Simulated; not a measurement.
# CH2FNaOSi at 2 levels of theory: results, times and hardware

CH2FNaOSi has 7 atoms, and is taken here as neutral and with spin multiplicity 1. A run at the r²SCAN-D4/def2-SVP level (85 basis functions) took 1.9 s, on 1 thread of an Intel Xeon Platinum 8488C (Sapphire Rapids).

Neighbour distances include: Na–Si 2.71 Å, Si–O 1.54 Å, Si–C 1.82 Å, Na–F 1.97 Å. Single points, computed with an electronic-structure code. Hardware for each run: 1 thread of an Intel Xeon Platinum 8488C (Sapphire Rapids).
- r²SCAN-D4 (def2-SVP, 85 functions; no search from other starts): 1.9 s; energy −665.68113 hartree
- HF (STO-3G, 35 functions): 0.20 s; energy −655.83880 hartree

No cost ratio is given, since the runs differ in settings.

The r²SCAN-D4/def2-SVP run was launched with `dft run input.yaml --threads 1 --pin off --max-ram 2610MiB --events-out events.jsonl --progress --plain --runs-dir runs`.

Times are wall-clock times, each measured once on a host shared with other jobs, which makes it rough. The times of the program are those of a development build of December 2026. Unless noted, its times include a search for a lower state from other starts. Results belong to these settings; their convergence is not shown here.
